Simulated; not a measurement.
# Al28 at 2 levels of theory: results, times and hardware

The system is a supercell of composition Al28. A relaxation of the atoms at the r²SCAN level (28 atoms, 4×4×4 k mesh) needed 4.9 min, on 8 threads of an Intel Xeon Platinum 8259CL (Cascade Lake). Every run below took under ten minutes.

Starting cell: 28 atoms, edges of 8.470 Å, angles of 60°, 15.34 Å³ per atom. Relaxation of the atoms, run with an electronic-structure code. Further output: fields on a grid. Settings: plane waves to 500 eV with PAW; a 4×4×4 k mesh; no spin polarisation. r²SCAN took 4.9 min on 8 threads of an Intel Xeon Platinum 8259CL (Cascade Lake). Result: no gap.

Another structure of this composition, at the start: 28 atoms, edges of 8.518 Å, angles of 60°, 15.61 Å³ per atom. Relaxation of the atoms, computed with an electronic-structure code. Further output: fields on a grid. Settings: plane waves to 420 eV with PAW; a 4×4×4 k mesh; no spin polarisation. PBEsol took 82 s on 4 threads of an Intel Xeon 6975P-C (Granite Rapids). Result: no gap.

The r²SCAN run was launched with `dft run input.yaml --threads 8 --pin off --max-ram 20480MiB --backend cpu --events-out ev --progress --plain --runs-dir out`.

Times are wall-clock times, each measured once on a shared host, where other jobs can slow it. The program was a development build of December 2026, and later builds may differ in speed. Results belong to these settings; their convergence is not shown here.
